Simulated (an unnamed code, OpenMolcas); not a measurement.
Timings for C2H3AlO: PBE, CCSD(T) and more

C2H3AlO (SMILES C#[C][AlH][OH]) has 7 atoms, and is taken here as neutral and with spin multiplicity 1. A run at the CCSD(T)/def2-TZVPP level (177 basis functions) needed 39 s in the unnamed code, on 2 threads of an Intel Xeon Platinum 8259CL (Cascade Lake).

Neighbour distances include: Al–O 1.69 Å, Al–C 1.91 Å, C–C 1.21 Å, Al–H 1.57 Å. Single points, run with the unnamed code. Each run used 2 threads of an Intel Xeon Platinum 8259CL (Cascade Lake).

Method        Basis                       Energy (hartree)  Correlation energy (hartree)  HOMO–LUMO gap (eV)  Dipole (D)  Wall time  Notes
LDA           def2-TZVPP (177 functions)  −393.41240        –                             4.97                –           1.8 s
BLYP-D4       def2-TZVPP (177 functions)  −395.71636        –                             4.97                –           2.9 s
B97M-V        def2-TZVPP (177 functions)  −395.66262        –                             5.42                –           8.5 s
r²SCAN-D4     def2-TZVPP (177 functions)  −395.62673        –                             5.55                1.76        6.0 s      also forces
CAM-B3LYP-D4  def2-TZVPP (177 functions)  −395.68213        –                             9.39                –           4.5 s
HSE06-D4      def2-TZVPP (177 functions)  −395.42987        –                             6.29                –           4.3 s
PBE0-D4       def2-TZVPP (177 functions)  −395.44400        –                             7.07                –           3.9 s
PBE-QIDH      def2-TZVPP (177 functions)  −395.33230        –                             –                   –           7.5 s      8 frozen orbitals
MP2           def2-QZVPP (331 functions)  −395.02029        −0.66056                      –                   –           22 s       8 frozen orbitals
RPA@PBE       def2-TZVPP (177 functions)  −395.29037        −0.98632                      –                   –           7.0 s      8 frozen orbitals
CCSD(T)       def2-TZVPP (177 functions)  −395.00736        −0.66170                      –                   –           39 s       8 frozen orbitals

At the same numerical settings on the same kind of machine, PBE-QIDH/def2-TZVPP took about 4.1 times as long as LDA/def2-TZVPP, RPA@PBE/def2-TZVPP about 3.9 times and CCSD(T)/def2-TZVPP about 22 times. No ratio to LDA/def2-TZVPP is drawn for r²SCAN-D4/def2-TZVPP or MP2/def2-QZVPP, since the runs differ in settings.

Another geometry was used too. Neighbour distances include: Al–O 1.64 Å, Al–C 1.95 Å, C–C 1.21 Å, Al–H 1.52 Å. Single points, run with OpenMolcas 26.06. Settings: 6-311+G** (114 functions). Hardware for each run: 1 thread of an Arm Neoverse V2.

Method   Energy (hartree)  Correlation energy (hartree)  HOMO–LUMO gap (eV)  Dipole (D)  Notes
PBE      −395.37927        –                             5.00                1.02        also forces
r²SCAN   −395.59041        –                             5.53                1.05        also forces
HF       −394.31113        –                             12.00               0.99        also forces
B3LYP    −395.73439        –                             6.53                1.00        also forces
B2PLYP   −395.45198        –                             –                   –           8 frozen orbitals
MP2      −394.83891        −0.52778                      –                   –           8 frozen orbitals
CCSD(T)  −394.88146        −0.57033                      –                   –           8 frozen orbitals; Cholesky decomposition

The CCSD(T)/def2-TZVPP run was launched with:
    dft run in.yaml --threads 2 --pin off --events-out ev --progress --plain --max-ram 4352MiB

Times are wall-clock times, each measured once on a shared host, where other jobs can slow it. The times of the unnamed code are those of a development build of December 2026. Unless noted, its times include a search for a lower state from other starts. The results hold for the settings shown, and need not be converged.
